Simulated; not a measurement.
Timings for C9H18: BLYP, CCSD(T) and more

C9H18 (SMILES CCCC1CCCCC1) has 27 atoms, and is taken here as neutral and with spin multiplicity 1. A run at the CCSD(T)/def2-TZVPP level (531 basis functions) took 55 s, on one NVIDIA H100 GPU and 4 threads of an AMD EPYC 7R13 (Zen 3).

Neighbour distances: C–C 1.52 to 1.53 Å, C–H 1.09 to 1.10 Å. Single points, computed with an electronic-structure code. Hardware for each run: one NVIDIA H100 GPU and 4 threads of an AMD EPYC 7R13 (Zen 3).

Method      Basis                        Energy (hartree)  Correlation energy (hartree)  HOMO–LUMO gap (eV)  Dipole (D)  Wall time  Notes
BLYP-D4     def2-TZVPP (531 functions)   −353.76438        –                             7.01                –           11 s
revPBE-D4   def2-TZVPP (531 functions)   −353.89863        –                             7.12                –           15 s
B97M-V      def2-TZVPP (531 functions)   −353.96077        –                             7.59                –           16 s
r²SCAN-D4   def2-TZVPP (531 functions)   −353.72398        –                             7.99                0.07        14 s       also forces
HSE06-D4    def2-TZVPP (531 functions)   −353.50141        –                             8.40                –           17 s
PBE0-D4     def2-TZVPP (531 functions)   −353.52594        –                             9.17                –           12 s
r²SCAN0-D4  def2-TZVPP (531 functions)   −353.70406        –                             9.77                –           13 s
B2PLYP      def2-TZVPP (531 functions)   −353.59448        –                             –                   –           13 s       9 frozen orbitals
MP2         def2-QZVPP (1053 functions)  −353.11405        −1.66579                      –                   –           13 s       9 frozen orbitals
RPA@PBE     def2-TZVPP (531 functions)   −353.97488        −2.62567                      –                   –           13 s       9 frozen orbitals
CCSD(T)     def2-TZVPP (531 functions)   −353.15961        −1.72749                      –                   –           55 s       9 frozen orbitals

No ratio to BLYP-D4/def2-TZVPP is drawn for the higher levels, because of different settings or a GPU on a shared host. A busy host probably lengthened several of these runs.

The CCSD(T)/def2-TZVPP run was launched with:
    dft run in.yaml --threads 4 --pin off --events-out ev --progress --plain --max-ram 66560MiB --backend cuda --devices 0, --max-vram 37GiB

Each time is the wall time of a single run on a shared host, where other jobs can slow it. Other jobs may have used the GPU too. The times of the program are those of a development build of December 2026. Unless noted, its times include a search for a lower state from other starts. Results belong to these settings; their convergence is not shown here.
